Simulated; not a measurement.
CH3MgS: results and run times by method

CH3MgS has 6 atoms, and is taken here with a charge of −1 and with spin multiplicity 1. A run at the CCSD(T)/def2-TZVPPD level (174 basis functions) finished in 3.5 min, on 2 threads of an Arm Neoverse V2. Every run below took under five minutes.

Neighbour distances: Mg–S 2.41 Å, Mg–C 2.11 Å, S–H 1.34 Å, H–H 0.75 Å. No bond of normal length joins CHMgS and H2, which come within 2.97 Å. Single points, computed with an electronic-structure code. Settings: def2-TZVPPD (174 functions). Each run used 2 threads of an Arm Neoverse V2.

Method     Energy (hartree)  Correlation energy (hartree)  HOMO–LUMO gap (eV)  Wall time  Notes
PBE-D4     −637.68196        –                             –                   7.5 s
r²SCAN-D4  −637.94524        –                             –                   11 s
B3LYP-D4   −638.08761        –                             –                   8.5 s
PBE0-D4    −637.72818        –                             1.65                7.0 s
ωB97M-V    −637.97091        –                             –                   27 s
CCSD(T)    −637.22094        −0.63431                      –                   3.5 min    7 frozen orbitals

With matching settings and hardware, r²SCAN-D4 took about 1.5 times as long as PBE-D4, ωB97M-V about 3.6 times and CCSD(T) about 28 times. The highest filled level lies above zero in at least one run, where the extra charge is then held only by the finite basis.

The CCSD(T) run was launched with:
    dft run in.yaml --threads 2 --pin off --events-out ev --progress --plain --max-ram 4352MiB

Times are wall-clock times, each measured once on a shared host, where other jobs can slow it. The program was a development build of December 2026, and later builds may differ in speed. Unless noted, its times include a search for a lower state from other starts. The results hold for the settings shown, and need not be converged.
